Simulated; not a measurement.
# Ir3 at 7 levels of theory: results, times and hardware

Ir3 has 3 atoms, and is taken here with a charge of +1 and with spin multiplicity 1. A run at the MP2/def2-TZVP level (120 basis functions) took 19 s, on 4 threads of an Intel Xeon at 2.5 GHz, building on an earlier run. Every run below took under a minute.

Neighbour distances: Ir–Ir 2.34 to 2.40 Å. Single points, computed with an electronic-structure code. Settings: no search from other starts; core potential. Each one ran with 4 threads of an Intel Xeon at 2.5 GHz.

| Method | Basis | Energy (hartree) | Correlation energy (hartree) | HOMO–LUMO gap (eV) | Wall time | Notes |
| --- | --- | --- | --- | --- | --- | --- |
| LDA | def2-TZVP (120 functions) | −312.24658 | – | – | 2.0 s | started from an earlier run |
| PBE-D4 | def2-TZVP (120 functions) | −312.83787 | – | – | 3.3 s | started from an earlier run |
| r²SCAN-D4 | def2-TZVP (120 functions) | −312.79820 | – | – | 6.5 s | started from an earlier run |
| PBE0-D3(BJ)-ATM | def2-SVPD (105 functions) | −312.57457 | – | – | 4.7 s | also forces |
| ωB97X-V | def2-TZVP (120 functions) | −312.46795 | – | 6.43 | 36 s | started from an earlier run |
| PBE-QIDH | def2-TZVP (120 functions) | −312.10319 | – | – | 9.0 s | no frozen orbitals; started from an earlier run |
| MP2 | def2-TZVP (120 functions) | −311.33675 | −1.40517 | – | 19 s | no frozen orbitals; started from an earlier run |

No ratio to PBE-D4/def2-TZVP is drawn for the higher levels, because of different settings or a start from an earlier run.

The MP2/def2-TZVP run was launched with `dft run in.yaml --threads 4 --pin off --events-out ev --progress --plain --max-ram 3916MiB`.

Times are wall-clock times, each measured once on a shared host, where other jobs can slow it. The times of the program are those of a development build of December 2026. The results hold for the settings shown, and need not be converged.
